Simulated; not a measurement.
# The cost of calculations on C6H12Cl4Si4

C6H12Cl4Si4 (SMILES Cl[Si]12CC3[SiH](C1)C[Si](Cl)(C2)C[Si]3(Cl)Cl) has 26 atoms, and is taken here as neutral and with spin multiplicity 1. A run at the PBE0-D4/def2-TZVP level (554 basis functions) took 18 s, on 8 threads of an Intel Xeon Platinum 8375C (Ice Lake).

Neighbour distances include: Si–Cl 2.03 to 2.04 Å, Si–C 1.90 to 1.93 Å, C–C 1.55 Å, Si–H 1.47 Å. Single points, run with an electronic-structure code. Hardware for each run: 8 threads of an Intel Xeon Platinum 8375C (Ice Lake).
- r²SCAN-D4 (def2-SVP, 288 functions; no search from other starts): 9.6 s; energy −3233.53148 hartree, HOMO–LUMO gap 6.39 eV
- HF (STO-3G, 114 functions): 1.4 s; energy −3192.63587 hartree

No ratio is drawn from the two times, since the runs differ in settings.

Another geometry was used too. Neighbour distances include: Si–Cl 2.08 to 2.09 Å, Si–C 1.86 to 1.94 Å, C–C 1.57 Å, Si–H 1.49 Å. Single point, run with an electronic-structure code. Settings: def2-TZVP (554 functions). PBE0-D4 took 18 s on 8 threads of an Intel Xeon Platinum 8375C (Ice Lake). Result: energy −3233.84751 hartree.

The PBE0-D4/def2-TZVP run was launched with `dft run input.yaml --threads 8 --pin off --max-ram 13920MiB --events-out events.jsonl --progress --plain --runs-dir runs`.

Each time is the wall time of a single run on a host shared with other jobs, which makes it rough. The times of the program are those of a development build of December 2026. Unless noted, its times include a search for a lower state from other starts. Results belong to these settings; their convergence is not shown here.
